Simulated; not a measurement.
Timings for Ti4H: PBE, r²SCAN and more

The system is a crystal of composition Ti4H. A run at the r²SCAN level (5 atoms, 12×12×12 k mesh) needed 2.8 min, on 1 thread of an Intel Xeon at 2.7 GHz.

Cell: 5 atoms, space group I4/mmm, edges of 5.072 Å, angles of 131.9°, 131.9° and 70.5°, 14.19 Å³ per atom. Single points with forces, stress, bands on a path, DOS, Bader charges and populations, run with an electronic-structure code. Settings: a 12×12×12 k mesh; no spin polarisation. Each run used 1 thread of an Intel Xeon at 2.7 GHz.

Method  Basis        Gap (eV)  Pressure (GPa)  Largest force (eV/Å)  Wall time  Notes
LDA     PAW, 420 eV  none      −8.6            0.027                 90 s
PBE     PAW, 420 eV  none      0.0             0.000                 2.0 min    also fields on a grid
r²SCAN  PAW, 500 eV  none      −0.6            0.045                 2.8 min    also fields on a grid

No ratio to PBE is drawn for r²SCAN, since the runs differ in settings.

The r²SCAN run was launched with:
    dft run input.yaml --threads 1 --pin off --max-ram 2560MiB --backend cpu --events-out ev --progress --plain --runs-dir out

Each time is the wall time of a single run on a host shared with other jobs, which makes it rough. The program was a development build of December 2026, and later builds may differ in speed. The results hold for the settings shown, and need not be converged.
